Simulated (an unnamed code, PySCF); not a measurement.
# What r²SCAN and CCSD(T) cost for C4H8B2

C4H8B2 (SMILES B1C=CBCC1) has 14 atoms, and is taken here as neutral and with spin multiplicity 1. A run at the CCSD(T)/def2-SVP level (124 basis functions) finished in 20 s in the unnamed code, on 2 threads of an Intel Xeon at 2.7 GHz.

Neighbour distances: C–C 1.36 to 1.54 Å, B–C 1.56 Å, C–H 1.10 to 1.12 Å, B–H 1.21 Å. Single points, computed with the unnamed code. Each one ran with 2 threads of an Intel Xeon at 2.7 GHz.
- MP2 (def2-TZVPP, 298 functions; 6 frozen orbitals): 16 s; energy −206.39382 hartree, correlation energy −0.84400 hartree
- CCSD(T) (def2-SVP, 124 functions; 6 frozen orbitals): 20 s; energy −206.11750 hartree, correlation energy −0.78700 hartree

No ratio is drawn from the two times, since the runs differ in settings.

Another geometry was used too. Neighbour distances: C–C 1.35 to 1.54 Å, B–C 1.55 to 1.57 Å, C–H 1.09 to 1.10 Å, B–H 1.17 Å. NMR calculation with field gradients and fields on a grid, run with PySCF 2.14.0 (with in-house routines). Settings: pcSseg-1 (142 functions); density fitting; PBE0. Result: mean C shielding 87.9 ppm, mean H shielding 26.81 ppm, HOMO–LUMO gap 5.34 eV.

Neighbour distances: C–C 1.35 to 1.54 Å, B–C 1.55 to 1.57 Å, C–H 1.09 to 1.10 Å, B–H 1.17 Å. Single point, run with the unnamed code. Settings: def2-SVP (124 functions); no search from other starts. r²SCAN-D4 took 3.6 s on 2 threads of an Intel Xeon at 2.7 GHz. Result: energy −206.61894 hartree.

The CCSD(T)/def2-SVP run was launched with `dft run input.yaml --threads 2 --pin off --max-ram 4350MiB --events-out events.jsonl --progress --plain --runs-dir runs`.

Each time is the wall time of a single run on a shared host, where other jobs can slow it. The times of the unnamed code are those of a development build of December 2026. Unless noted, its times include a search for a lower state from other starts. The results hold for the settings shown, and need not be converged.
